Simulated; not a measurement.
# What PBE and CCSD(T) cost for In2H2Cl2F2

In2H2Cl2F2 has 8 atoms, and is taken here with a charge of +1 and with spin multiplicity 2. A run at the CCSD(T)/def2-TZVPP level (274 basis functions) took 41 s, on one NVIDIA H100 GPU and 2 threads of an AMD EPYC 7R13 (Zen 3). Every run below took under a minute.

Neighbour distances: In–Cl 2.52 Å, In–F 1.93 Å, In–H 1.69 Å. Single points, computed with an electronic-structure code. Settings: unrestricted; core potential. Each one ran with one NVIDIA H100 GPU and 2 threads of an AMD EPYC 7R13 (Zen 3).

| Method | Basis | Energy (hartree) | Correlation energy (hartree) | Wall time | Notes |
| --- | --- | --- | --- | --- | --- |
| PBE-D4 | def2-TZVPP (274 functions) | −1500.91985 | – | 7.5 s |  |
| r²SCAN-D4 | def2-TZVPP (274 functions) | −1501.47533 | – | 17 s |  |
| B3LYP-D4 | def2-TZVPP (274 functions) | −1501.62794 | – | 8.6 s |  |
| PBE0-D4 | def2-TZVPP (274 functions) | −1500.96050 | – | 13 s |  |
| ωB97M-V | def2-TZVPP (274 functions) | −1501.23284 | – | 17 s |  |
| B2PLYP | def2-TZVPP (274 functions) | −1500.64970 | – | 13 s | 20 frozen orbitals |
| MP2 | def2-QZVPP (478 functions) | −1499.27672 | −1.88639 | 19 s | 20 frozen orbitals |
| CCSD(T) | def2-TZVPP (274 functions) | −1498.85323 | −1.50423 | 41 s | 20 frozen orbitals |

No ratio to PBE-D4/def2-TZVPP is drawn for the higher levels, because of different settings or searches for a lower state.

The CCSD(T)/def2-TZVPP run was launched with `dft run in.yaml --threads 2 --pin off --events-out ev --progress --plain --max-ram 22528MiB --backend cuda --devices 0, --max-vram 18GiB`.

Each time is the wall time of a single run on a shared host, where other jobs can slow it. Other jobs may have used the GPU too. The program was a development build of December 2026, and later builds may differ in speed. Unless noted, its times include a search for a lower state from other starts. The results hold for the settings shown, and need not be converged.
